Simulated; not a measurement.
What PBEsol and r²SCAN cost for GdScO3

The system is a crystal of composition GdScO3. A relaxation of cell and atoms at the r²SCAN level (20 atoms, 4×2×4 k mesh) finished in 1.8 min, on 8 threads of an AMD EPYC 9R45 (Zen 5).

Starting cell: 20 atoms, space group Pnma, edges of 5.718, 7.926 and 5.525 Å, angles of 90°, 12.52 Å³ per atom. Relaxations of cell and atoms, computed with an electronic-structure code. Further output: fields on a grid. Settings: a 4×2×4 k mesh.

Method  Basis        Relaxed volume (Å³/atom)  Gap (eV)  Net moment (μB)  Wall time  Hardware                                        Notes
PBEsol  PAW, 420 eV  12.13                     none      –                59 s       8 threads, Intel Xeon 6975P-C (Granite Rapids)  no spin polarisation
r²SCAN  PAW, 500 eV  12.51                     4.43      28.00            1.8 min    8 threads, AMD EPYC 9R45 (Zen 5)                spin-polarised; also populations

No cost ratio is given, since the runs differ in hardware and settings.

The r²SCAN run was launched with:
    dft run input.yaml --threads 8 --pin off --max-ram 24576MiB --backend cpu --events-out ev --progress --plain --runs-dir out

Times are wall-clock times, each measured once on a host shared with other jobs, which makes it rough. The program was a development build of December 2026, and later builds may differ in speed. With spin, its times can include a search for a lower state. Gaps are read on the k mesh, which can miss the band edges. Some runs may not have reached the lowest state. Results belong to these settings; their convergence is not shown here.
